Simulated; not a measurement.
# PtCl2: results and run times by method

PtCl2 has 3 atoms, and is taken here with a charge of −1 and with spin multiplicity 2. A run at the CCSD(T)/def2-TZVPD level (135 basis functions) took 16 s, on 4 threads of an Arm Neoverse V1, building on an earlier run. Every run below took under a minute.

Neighbour distances: Pt–Cl 2.16 Å. Single points, run with an electronic-structure code. Settings: def2-TZVPD (135 functions); unrestricted; core potential. Hardware for each run: 4 threads of an Arm Neoverse V1.
- PBE-D4 (no search from other starts; started from an earlier run): 2.2 s; energy −1039.59047 hartree
- r²SCAN-D4 (no search from other starts; started from an earlier run): 5.5 s; energy −1039.90737 hartree
- PBE0-D4: 4.4 s; energy −1039.60508 hartree
- CCSD(T) (10 frozen orbitals; no search from other starts; started from an earlier run): 16 s; energy −1038.41877 hartree, correlation energy −0.85204 hartree

No ratio to PBE-D4 is drawn for r²SCAN-D4, PBE0-D4 or CCSD(T), because of different settings or a start from an earlier run.

The CCSD(T) run was launched with `dft run in.yaml --threads 4 --pin off --events-out ev --progress --plain --max-ram 3916MiB`.

Each time is the wall time of a single run on a shared host, where other jobs can slow it. The times of the program are those of a development build of December 2026. Unless noted, its times include a search for a lower state from other starts. The results hold for the settings shown, and need not be converged.
